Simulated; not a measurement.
The cost of calculations on C4H16N2O3Si2Sn

C4H16N2O3Si2Sn has 28 atoms, and is taken here as neutral and with spin multiplicity 3, which need not be its ground state. A run at the PBE0-D4/def2-SVP level (268 basis functions) finished in 33 s, on 4 threads of an Arm Neoverse V1.

Neighbour distances include: Sn–O 1.99 to 2.00 Å, Sn–N 2.01 Å, Si–O 1.66 Å, C–N 1.45 Å. Single points, computed with an electronic-structure code. Settings: def2-SVP (268 functions); unrestricted; no search from other starts; core potential. Each one ran with 4 threads of an Arm Neoverse V1.

Method     Energy (hartree)  Wall time  Notes
PBE-D4     −1289.14847       15 s       started from an earlier run
r²SCAN-D4  −1289.78491       40 s       started from an earlier run
PBE0-D4    −1289.23218       33 s

No ratio to PBE-D4 is drawn for r²SCAN-D4 or PBE0-D4, because of different settings or a start from an earlier run.

The PBE0-D4 run was launched with:
    dft run in.yaml --threads 4 --pin off --events-out ev --progress --plain --max-ram 6963MiB

Each time is the wall time of a single run on a host shared with other jobs, which makes it rough. The times of the program are those of a development build of December 2026. Results belong to these settings; their convergence is not shown here.
